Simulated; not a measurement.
# CH4GaNOS: results and run times by method

CH4GaNOS has 9 atoms, and is taken here as neutral and with spin multiplicity 3, which need not be its ground state. A run at the B3LYP/def2-TZVP level (202 basis functions) took 21 s, on 4 threads of an Intel Xeon Platinum 8581C (Emerald Rapids). Every run below took under a minute.

Neighbour distances include: Ga–S 2.34 Å, Ga–N 2.10 Å, C–S 1.73 Å, C–O 1.19 Å. Single points, computed with an electronic-structure code. Settings: unrestricted. Each run used 4 threads of an Intel Xeon Platinum 8581C (Emerald Rapids).
- PBE-D4 (def2-mTZVP, 132 functions; also forces): 7.5 s; energy −2492.83643 hartree, dipole 3.05 D
- revPBE (def2-TZVP, 202 functions): 7.0 s; energy −2493.24207 hartree
- B3LYP (def2-TZVP, 202 functions; density fitting; also forces): 21 s; energy −2493.56704 hartree, dipole 3.05 D

No ratio to PBE-D4/def2-mTZVP is drawn for B3LYP/def2-TZVP, since the runs differ in settings.

The B3LYP/def2-TZVP run was launched with `dft run in.yaml --threads 4 --pin off --events-out ev --progress --plain --max-ram 10444MiB`.

Times are wall-clock times, each measured once on a shared host, where other jobs can slow it. The program was a development build of December 2026, and later builds may differ in speed. Unless noted, its times include a search for a lower state from other starts. The results hold for the settings shown, and need not be converged.
